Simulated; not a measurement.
How long does CCSD(T) take for C2H7AlGeO?

C2H7AlGeO has 12 atoms, and is taken here as neutral and with spin multiplicity 1. A run at the CCSD(T)/def2-TZVPP level (281 basis functions) needed 1.8 min, on 4 threads of an Intel Xeon 6975P-C (Granite Rapids).

Neighbour distances include: Al–Ge 2.54 Å, Ge–O 1.99 Å, Al–C 2.09 Å, C–O 1.26 Å. Single points, computed with an electronic-structure code. Each one ran with 4 threads of an Intel Xeon 6975P-C (Granite Rapids).

Method     Basis                       Energy (hartree)  Correlation energy (hartree)  HOMO–LUMO gap (eV)  Dipole (D)  Wall time  Notes
PBE-D4     def2-TZVPP (281 functions)  −2474.48849       –                             3.08                2.24        2.7 s      also forces
r²SCAN-D4  def2-TZVPP (281 functions)  −2475.00345       –                             3.54                2.28        3.9 s      also forces
PBE0-D4    def2-TZVPP (281 functions)  −2474.57430       –                             5.29                –           2.9 s
ωB97M-V    def2-TZVPP (281 functions)  −2474.92152       –                             9.63                2.10        11 s       also forces
ωB97X-V    def2-TZVPP (281 functions)  −2474.84779       –                             9.91                –           7.0 s
B2PLYP     def2-TZVPP (281 functions)  −2474.51253       –                             –                   –           7.0 s      17 frozen orbitals
MP2        def2-QZVPP (540 functions)  −2473.26765       −1.20413                      –                   –           26 s       17 frozen orbitals
CCSD(T)    def2-TZVPP (281 functions)  −2472.98435       −0.97690                      –                   –           1.8 min    17 frozen orbitals

At the same numerical settings on the same kind of machine, r²SCAN-D4/def2-TZVPP took about 1.4 times as long as PBE-D4/def2-TZVPP, and ωB97M-V/def2-TZVPP about 3.9 times. No ratio to PBE-D4/def2-TZVPP is drawn for the other higher levels, since the runs differ in settings.

The CCSD(T)/def2-TZVPP run was launched with:
    dft run in.yaml --threads 4 --pin off --events-out ev --progress --plain --max-ram 10444MiB

Each time is the wall time of a single run on a shared host, where other jobs can slow it. The times of the program are those of a development build of December 2026. Unless noted, its times include a search for a lower state from other starts. Results belong to these settings; their convergence is not shown here.
